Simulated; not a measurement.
# AlSi255C256 at 2 levels of theory: results, times and hardware

The system is a supercell of composition AlSi255C256 with a charge of −1 per cell. A run at the HSE06 level (512 atoms, 1×1×1 shifted k mesh) needed 22 min, on one NVIDIA GB200 GPU and 8 threads of an Arm Neoverse V2.

Cell: 512 atoms, edges of 17.427 Å, angles of 90°, 10.34 Å³ per atom. Single point with forces, populations and analysis of states, computed with an electronic-structure code. Settings: plane waves to 420 eV with PAW; a 1×1×1 shifted k mesh; no spin polarisation; symmetry off. HSE06 took 22 min on one NVIDIA GB200 GPU and 8 threads of an Arm Neoverse V2. Result: gap 2.51 eV, largest force 0.050 eV/Å.

Starting cell: 512 atoms, edges of 17.427 Å, angles of 90°, 10.34 Å³ per atom. Its atoms' positions may differ from those above. Relaxation of the atoms, computed with an electronic-structure code. Further output: populations. Settings: plane waves to 420 eV with PAW; a 1×1×1 shifted k mesh; no spin polarisation; symmetry off. PBEsol took 34 s on one NVIDIA GB200 GPU and 8 threads of an Arm Neoverse V2. Result: gap 1.52 eV.

The HSE06 run was launched with `dft run in.yaml --threads 8 --pin off --max-ram 118750MiB --runs-dir r --events-out ev --progress --plain --backend cuda --devices 0, --max-vram 170GiB`.

Times are wall-clock times, each measured once on a host shared with other jobs, which makes it rough. Other jobs may have used the GPU too. The program was a development build of December 2026, and later builds may differ in speed. Gaps lie between the cell's highest filled and lowest empty level on the k mesh. Results belong to these settings; their convergence is not shown here.
